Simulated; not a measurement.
# SnSi2S at 4 levels of theory: results, times and hardware

SnSi2S (SMILES [S+]1=[Si]2[Sn]=[Si]12) has 4 atoms, and is taken here with a charge of +1 and with spin multiplicity 2. A run at the CCSD(T)/def2-SVP level (80 basis functions) needed 29 s, on 1 thread of an Arm Neoverse V2. Every run below took under five minutes.

Neighbour distances: Sn–Si 2.74 Å, Si–S 2.14 Å, Si–Si 2.58 Å. Single points, computed with an electronic-structure code. Settings: unrestricted; core potential. Hardware for each run: 1 thread of an Arm Neoverse V2.

| Method | Basis | Energy (hartree) | Correlation energy (hartree) | Wall time | Notes |
| --- | --- | --- | --- | --- | --- |
| PBE0 | def2-TZVPD (188 functions) | −1190.89828 | – | 41 s | also forces |
| MP2 | def2-TZVPP (176 functions) | −1189.19084 | −0.64715 | 79 s | 19 frozen orbitals |
| CCSD(T) | def2-SVP (80 functions) | −1188.61549 | −0.42697 | 29 s | 19 frozen orbitals |

No ratio to PBE0/def2-TZVPD is drawn for MP2/def2-TZVPP or CCSD(T)/def2-SVP, since the runs differ in settings. ⟨S²⟩ of the unrestricted determinant reaches 1.03, against 0.75 for a pure spin state.

Another geometry was used too. Neighbour distances: Sn–Si 2.75 Å, Si–S 2.19 Å, Si–Si 2.66 Å. Single point, run with an electronic-structure code. Settings: def2-SVP (80 functions); unrestricted; no search from other starts; core potential. r²SCAN-D4 took 6.9 s on 1 thread of an Arm Neoverse V2. Result: energy −1190.92121 hartree.

The CCSD(T)/def2-SVP run was launched with `dft run input.yaml --threads 1 --pin off --max-ram 2610MiB --events-out events.jsonl --progress --plain --runs-dir runs`.

Each time is the wall time of a single run on a shared host, where other jobs can slow it. The times of the program are those of a development build of December 2026. Unless noted, its times include a search for a lower state from other starts. Results belong to these settings; their convergence is not shown here.
